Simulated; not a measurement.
# The cost of calculations on Si2OF

Si2OF (SMILES F[Si]1=[Si]O1) has 4 atoms, and is taken here as neutral and with spin multiplicity 2. A run at the MP2/def2-TZVPP level (146 basis functions) took 16 s, on 1 thread of an Intel Xeon Platinum 8259CL (Cascade Lake). Every run below took under a minute.

Neighbour distances: Si–Si 2.60 Å, Si–F 1.64 Å, Si–O 1.65 to 1.78 Å. Single points, computed with an electronic-structure code. Settings: unrestricted. Each run used 1 thread of an Intel Xeon Platinum 8259CL (Cascade Lake).

| Method | Basis | Energy (hartree) | Correlation energy (hartree) | Dipole (D) | Wall time | Notes |
| --- | --- | --- | --- | --- | --- | --- |
| PBE0 | def2-TZVPD (166 functions) | −753.77629 | – | 2.23 | 14 s | also forces |
| MP2 | def2-TZVPP (146 functions) | −752.97574 | −0.66033 | – | 16 s | 12 frozen orbitals |
| CCSD(T) | def2-SVP (64 functions) | −752.42605 | −0.55292 | – | 8.7 s | 12 frozen orbitals |

No ratio to PBE0/def2-TZVPD is drawn for MP2/def2-TZVPP or CCSD(T)/def2-SVP, since the runs differ in settings.

Another geometry was used too. Neighbour distances: Si–Si 2.35 Å, Si–F 1.66 Å, Si–O 1.61 to 1.81 Å. Single point, run with an electronic-structure code. Settings: def2-SVP (64 functions); unrestricted; no search from other starts. r²SCAN-D4 took 3.6 s on 1 thread of an Intel Xeon Platinum 8259CL (Cascade Lake). Result: energy −753.62368 hartree.

The MP2/def2-TZVPP run was launched with `dft run input.yaml --threads 1 --pin off --max-ram 2610MiB --events-out events.jsonl --progress --plain --runs-dir runs`.

Each time is the wall time of a single run on a shared host, where other jobs can slow it. The program was a development build of December 2026, and later builds may differ in speed. Unless noted, its times include a search for a lower state from other starts. Results belong to these settings; their convergence is not shown here.
